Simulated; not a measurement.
# What HF and r²SCAN cost for CHCuO

CHCuO has 4 atoms, and is taken here as neutral and with spin multiplicity 1. A run at the r²SCAN-D4/def2-SVP level (64 basis functions) took 3.3 s, on 1 thread of an Arm Neoverse N1. Every run below took under ten seconds.

Neighbour distances: Cu–O 1.77 Å, Cu–C 2.02 Å, C–O 1.16 Å, Cu–H 1.41 Å. Single points, run with an electronic-structure code. Each one ran with 1 thread of an Arm Neoverse N1.

| Method | Basis | Energy (hartree) | Wall time | Notes |
| --- | --- | --- | --- | --- |
| r²SCAN-D4 | def2-SVP (64 functions) | −1753.98748 | 3.3 s | no search from other starts |
| HF | STO-3G (29 functions) | −1732.00219 | 1.4 s |  |

No cost ratio is given, since the runs differ in settings.

The r²SCAN-D4/def2-SVP run was launched with `dft run input.yaml --threads 1 --pin off --max-ram 2610MiB --events-out events.jsonl --progress --plain --runs-dir runs`.

Times are wall-clock times, each measured once on a shared host, where other jobs can slow it. The program was a development build of December 2026, and later builds may differ in speed. Unless noted, its times include a search for a lower state from other starts. Results belong to these settings; their convergence is not shown here.
